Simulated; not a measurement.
# What PBE and PBE0 cost for C4H16N4V

C4H16N4V has 25 atoms, and is taken here with a charge of +1 and with spin multiplicity 1. A run at the PBE0-D4/def2-TZVP level (389 basis functions) needed 9.5 s, on 6 threads of an Intel Xeon at 2.7 GHz, building on an earlier run. Every run below took under ten seconds.

Neighbour distances include: V–N 1.79 to 1.83 Å, V–C 2.65 to 2.72 Å, C–N 1.45 to 1.46 Å, N–H 1.03 Å. Single points, run with an electronic-structure code. Settings: def2-TZVP (389 functions); no search from other starts; started from an earlier run. Each one ran with 6 threads of an Intel Xeon at 2.7 GHz.

| Method | Energy (hartree) | HOMO–LUMO gap (eV) | Wall time |
| --- | --- | --- | --- |
| PBE-D4 | −1324.41437 | 2.64 | 6.0 s |
| PBE0-D4 | −1324.40754 | 4.65 | 9.5 s |

No ratio is drawn from the two times, because of a start from an earlier run.

The PBE0-D4 run was launched with `dft run in.yaml --threads 6 --pin off --events-out ev --progress --plain --max-ram 7833MiB`.

Each time is the wall time of a single run on a host shared with other jobs, which makes it rough. The program was a development build of December 2026, and later builds may differ in speed. Results belong to these settings; their convergence is not shown here.
